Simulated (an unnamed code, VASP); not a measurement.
# Timings for Pt15: PBE, r²SCAN and more

The system is a slab of composition Pt15. A run at the r²SCAN level (15 atoms, 6×14×1 k mesh) finished in 2.2 h in VASP, with 1 MPI rank on an AMD EPYC (Zen 5).

Cell: 15 atoms, edges of 6.790, 2.772 and 26.202 Å, angles of 90°. Single points with forces and stress, run with VASP 6.6.1. Settings: a 6×14×1 k mesh; no spin polarisation.
- LDA (plane waves to 400 eV with PAW (Pt)): 32 min with 1 MPI rank on an AMD EPYC (Zen 5); no gap, largest force 0.872 eV/Å
- PBE (plane waves to 400 eV with PAW (Pt)): 30 min with 1 MPI rank on an Intel Xeon (Emerald Rapids); no gap, largest force 0.026 eV/Å
- r²SCAN (plane waves to 440 eV with PAW (Pt)): 2.2 h with 1 MPI rank on an AMD EPYC (Zen 5); no gap, largest force 0.335 eV/Å

No ratio to PBE is drawn for r²SCAN, since the runs differ in hardware and settings. The time of r²SCAN includes a first step with PBE, which took 34 min.

Another structure of this composition: 15 atoms, edges of 4.910, 4.910 and 25.964 Å, angles of 90°, 90° and 120°. Single point with forces, run with the unnamed code. Settings: plane waves to 500 eV with PAW (an earlier set); a 9×9×1 k mesh; no spin polarisation; r²SCAN+rVV10. Result: no gap, largest force 0.063 eV/Å.

Each step of the r²SCAN run was launched with `mpirun -np 1 vasp_std > vasp.out`.

Each time is the wall time of a single run on a shared host, where other jobs can slow it. Results belong to these settings; their convergence is not shown here.
